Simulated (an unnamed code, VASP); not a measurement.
# Sr7Ti8SnO23 at 2 levels of theory: results, times and hardware

The system is a supercell of composition Sr7Ti8SnO23. A run at the HSE06 level (39 atoms, 1×1×1 shifted k mesh) took 96 s in the unnamed code, on 8 threads of an Arm Neoverse V2.

Cell: 39 atoms, edges of 7.783 Å, angles of 90°, 12.09 Å³ per atom. Single point with forces, populations and analysis of states, run with the unnamed code. Settings: plane waves to 420 eV with PAW; a 1×1×1 shifted k mesh; no spin polarisation; symmetry off. HSE06 took 96 s on 8 threads of an Arm Neoverse V2. Result: gap 1.51 eV, largest force 0.214 eV/Å.

Cell: 39 atoms, edges of 7.783 Å, angles of 90°, 12.09 Å³ per atom. Its atoms' positions may differ from those above. Single point with forces, stress and fields on a grid, computed with VASP 6.6.1. Settings: plane waves to 520 eV with PAW (O, Sn_d, Sr_sv, Ti_sv); a 1×1×1 shifted k mesh; no spin polarisation; symmetry off. PBEsol result: gap 0.20 eV, pressure 2.0 GPa, largest force 0.334 eV/Å.

The HSE06 run was launched with `dft run in.yaml --threads 8 --pin off --max-ram 13300MiB --runs-dir r --events-out ev --progress --plain`.

Each time is the wall time of a single run on a shared host, where other jobs can slow it. The unnamed code was a development build of December 2026, and later builds may differ in speed. Gaps lie between the cell's highest filled and lowest empty level on the k mesh. The 1×1×1 mesh is coarse, and a denser one would cost more. Results belong to these settings; their convergence is not shown here.
